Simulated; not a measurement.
# How long does CCSD(T) take for C6H9Al?

C6H9Al has 16 atoms, and is taken here with a charge of +1 and with spin multiplicity 2. A run at the CCSD(T)/def2-TZVPP level (354 basis functions) took 2.8 min, on one NVIDIA H100 GPU and 2 threads of an AMD EPYC 7R13 (Zen 3).

Neighbour distances: Al–C 1.94 Å, C–C 1.34 Å, C–H 1.09 Å. Single points, computed with an electronic-structure code. Settings: def2-TZVPP (354 functions); unrestricted. Each one ran with one NVIDIA H100 GPU and 2 threads of an AMD EPYC 7R13 (Zen 3).

| Method | Energy (hartree) | Correlation energy (hartree) | Wall time | Notes |
| --- | --- | --- | --- | --- |
| PBE-D4 | −475.72528 | – | 57 s |  |
| r²SCAN-D4 | −475.99982 | – | 58 s |  |
| B3LYP-D4 | −476.22169 | – | 47 s |  |
| PBE0-D4 | −475.76005 | – | 51 s |  |
| ωB97M-V | −476.01629 | – | 90 s |  |
| B2PLYP | −475.81997 | – | 42 s | 11 frozen orbitals |
| CCSD(T) | −475.17800 | −1.08743 | 2.8 min | 11 frozen orbitals |

No ratio to PBE-D4 is drawn for the higher levels, because of different settings or searches for a lower state. A busy host probably lengthened several of these runs.

The CCSD(T) run was launched with `dft run in.yaml --threads 2 --pin off --events-out ev --progress --plain --max-ram 32768MiB --backend cuda --devices 0, --max-vram 18GiB`.

Each time is the wall time of a single run on a host shared with other jobs, which makes it rough. Other jobs may have used the GPU too. The times of the program are those of a development build of December 2026. Unless noted, its times include a search for a lower state from other starts. The results hold for the settings shown, and need not be converged.
